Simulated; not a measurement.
# CH5AlF2: results and run times by method

CH5AlF2 has 9 atoms, and is taken here as neutral and with spin multiplicity 1. A geometry optimisation at the B3LYP/cc-pVDZ level (85 basis functions) took 31 s, on 2 threads of an Arm Neoverse V2. Every run below took under a minute.

Neighbour distances at the start: Al–F 1.69 Å, Al–H 1.56 Å, C–H 1.10 to 1.11 Å. No bond of normal length joins AlHF2 and CH4, which come within 1.88 Å. Geometry optimisation, computed with an electronic-structure code. Settings: cc-pVDZ (85 functions). B3LYP took 31 s on 2 threads of an Arm Neoverse V2. Result: energy −483.39327 hartree, dipole 2.11 D.

Neighbour distances at the start: Al–F 1.66 to 1.68 Å, Al–H 1.56 Å, C–H 1.10 to 1.11 Å. No bond of normal length joins AlHF2 and CH4, which come within 2.13 Å. Geometry optimisation, computed with an electronic-structure code. Settings: def2-SVP (85 functions). r²SCAN took 11 s on 2 threads of an Intel Xeon 6975P-C (Granite Rapids). Result: energy −482.96885 hartree, dipole 2.58 D.

The B3LYP/cc-pVDZ run was launched with `dft run input.yaml --threads 2 --pin off --max-ram 3072MiB --backend cpu --events-out ev --progress --plain --runs-dir out`.

Each time is the wall time of a single run on a host shared with other jobs, which makes it rough. The times of the program are those of a development build of December 2026. Unless noted, its times include a search for a lower state from other starts. Results belong to these settings; their convergence is not shown here.
